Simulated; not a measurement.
# How long does CCSD(T) take for C6Nb?

C6Nb has 7 atoms, and is taken here as neutral and with spin multiplicity 2. A run at the CCSD(T)/def2-SVP level (115 basis functions) finished in 83 s, on 4 threads of an Arm Neoverse V2, building on an earlier run. Every run below took under five minutes.

Neighbour distances: Nb–C 1.94 to 2.00 Å, C–C 1.29 to 1.31 Å. Single points, run with an electronic-structure code. Settings: unrestricted; no search from other starts; core potential; started from an earlier run. Hardware for each run: 4 threads of an Arm Neoverse V2.
- PBE-D4 (def2-TZVP, 226 functions; also forces): 4.5 s; energy −285.08263 hartree, dipole 8.57 D
- r²SCAN-D4 (def2-TZVP, 226 functions): 10 s; energy −285.22500 hartree
- HF (def2-TZVP, 226 functions): 12 s; energy −283.28311 hartree
- PBE0-D4 (def2-TZVP, 226 functions): 7.5 s; energy −285.01827 hartree
- PBE-QIDH (def2-TZVP, 226 functions; 6 frozen orbitals): 15 s; energy −284.86125 hartree
- CCSD(T) (def2-SVP, 115 functions; 6 frozen orbitals): 83 s; energy −284.06373 hartree, correlation energy −1.05359 hartree

No ratio to PBE-D4/def2-TZVP is drawn for the higher levels, since the runs differ in settings. ⟨S²⟩ of the unrestricted determinant reaches 2.60, against 0.75 for a pure spin state. The T1 diagnostic reaches 0.092, so coupled cluster is less dependable here than usual.

The CCSD(T)/def2-SVP run was launched with `dft run in.yaml --threads 4 --pin off --events-out ev --progress --plain --max-ram 4787MiB`.

Each time is the wall time of a single run on a host shared with other jobs, which makes it rough. The times of the program are those of a development build of December 2026. The results hold for the settings shown, and need not be converged.
